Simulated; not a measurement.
# What PBE and r²SCAN cost for Gd2InGe2

The system is a crystal of composition Gd2InGe2. A relaxation of cell and atoms at the r²SCAN level (10 atoms, 6×6×8 k mesh) took 8.9 min, on 4 threads of an Intel Xeon Platinum 8259CL (Cascade Lake). Every run below took under ten minutes.

Starting cell: 10 atoms, space group P4/mbm, edges of 7.446, 7.446 and 4.231 Å, angles of 90°, 23.45 Å³ per atom. Relaxations of cell and atoms, computed with an electronic-structure code. Further output: populations. Settings: a 6×6×8 k mesh; spin-polarised. Each one ran with 4 threads of an Intel Xeon Platinum 8259CL (Cascade Lake).

| Method | Basis | Relaxed volume (Å³/atom) | Gap (eV) | Net moment (μB) | Wall time | Notes |
| --- | --- | --- | --- | --- | --- | --- |
| PBE | PAW, 420 eV | 23.78 | none | 28.08 | 6.4 min | also fields on a grid |
| PBEsol+U | PAW, 420 eV | 22.57 | none | 28.67 | 5.3 min | U = 6 eV on Gd |
| r²SCAN | PAW, 500 eV | 23.38 | none | 28.80 | 8.9 min |  |

No ratio to PBE is drawn for r²SCAN, since the runs differ in settings.

The r²SCAN run was launched with `dft run input.yaml --threads 4 --pin off --max-ram 10240MiB --backend cpu --events-out ev --progress --plain --runs-dir out`.

Each time is the wall time of a single run on a shared host, where other jobs can slow it. The times of the program are those of a development build of December 2026. With spin, its times can include a search for a lower state. Some runs may not have reached the lowest state. The results hold for the settings shown, and need not be converged.
